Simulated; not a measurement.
# How long does r²SCAN take for Si3H5F2?

Si3H5F2 (SMILES F[SiH+][SiH2][SiH2]F) has 10 atoms, and is taken here with a charge of +1 and with spin multiplicity 1. A run at the r²SCAN-D4/def2-SVP level (107 basis functions) finished in 2.7 s, on 2 threads of an Intel Xeon Platinum 8259CL (Cascade Lake).

Neighbour distances: Si–Si 2.37 to 2.39 Å, Si–F 1.59 to 1.61 Å, Si–H 1.45 to 1.48 Å. Single points, run with an electronic-structure code. Each run used 2 threads of an Intel Xeon Platinum 8259CL (Cascade Lake).
- r²SCAN-D4 (def2-SVP, 107 functions; no search from other starts): 2.7 s; energy −1070.34245 hartree, HOMO–LUMO gap 3.28 eV
- HF (STO-3G, 42 functions): 0.36 s; energy −1055.64464 hartree

No ratio is drawn from the two times, since the runs differ in settings.

The r²SCAN-D4/def2-SVP run was launched with `dft run input.yaml --threads 2 --pin off --max-ram 4350MiB --events-out events.jsonl --progress --plain --runs-dir runs`.

Times are wall-clock times, each measured once on a host shared with other jobs, which makes it rough. The program was a development build of December 2026, and later builds may differ in speed. Unless noted, its times include a search for a lower state from other starts. The results hold for the settings shown, and need not be converged.
